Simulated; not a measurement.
# Timings for K4H3: PBE, PBE0 and more

K4H3 has 7 atoms, and is taken here with a charge of +1 and with spin multiplicity 3, which need not be its ground state. A run at the PBE0-D4/def2-TZVP level (150 basis functions) finished in 13 s, on 4 threads of an Arm Neoverse V2.

Neighbour distances: K–K 3.76 to 4.65 Å, K–H 2.56 to 2.67 Å. Single points, run with an electronic-structure code. Settings: def2-TZVP (150 functions); unrestricted; no search from other starts. Each run used 4 threads of an Arm Neoverse V2.

| Method | Energy (hartree) | Wall time | Notes |
| --- | --- | --- | --- |
| PBE-D4 | −2400.35561 | 5.5 s | started from an earlier run |
| r²SCAN-D4 | −2401.08168 | 14 s | started from an earlier run |
| PBE0-D4 | −2400.53839 | 13 s |  |

No ratio to PBE-D4 is drawn for r²SCAN-D4 or PBE0-D4, because of different settings or a start from an earlier run.

The PBE0-D4 run was launched with `dft run in.yaml --threads 4 --pin off --events-out ev --progress --plain --max-ram 3916MiB`.

Times are wall-clock times, each measured once on a shared host, where other jobs can slow it. The program was a development build of December 2026, and later builds may differ in speed. The results hold for the settings shown, and need not be converged.
